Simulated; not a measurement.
# Timings for GaAlBCl: HF and r²SCAN

GaAlBCl has 4 atoms, and is taken here with a charge of +1 and with spin multiplicity 2. A run at the r²SCAN-D4/def2-SVP level (82 basis functions) finished in 5.7 s, on 1 thread of an Intel Xeon 6975P-C (Granite Rapids). Every run below took under a minute.

Neighbour distances: Al–Cl 2.10 Å, B–Cl 1.65 Å. No bond of normal length joins AlBCl and Ga, which come within 2.65 Å. Single points, run with an electronic-structure code. Settings: unrestricted. Hardware for each run: 1 thread of an Intel Xeon 6975P-C (Granite Rapids).

| Method | Basis | Energy (hartree) | Wall time | Notes |
| --- | --- | --- | --- | --- |
| r²SCAN-D4 | def2-SVP (82 functions) | −2651.37867 | 5.7 s | no search from other starts |
| HF | STO-3G (41 functions) | −2618.66607 | 16 s |  |

No ratio is drawn from the two times, since the runs differ in settings. ⟨S²⟩ of the unrestricted determinant reaches 2.01, against 0.75 for a pure spin state.

The r²SCAN-D4/def2-SVP run was launched with `dft run input.yaml --threads 1 --pin off --max-ram 2610MiB --events-out events.jsonl --progress --plain --runs-dir runs`.

Each time is the wall time of a single run on a host shared with other jobs, which makes it rough. The times of the program are those of a development build of December 2026. Unless noted, its times include a search for a lower state from other starts. The results hold for the settings shown, and need not be converged.
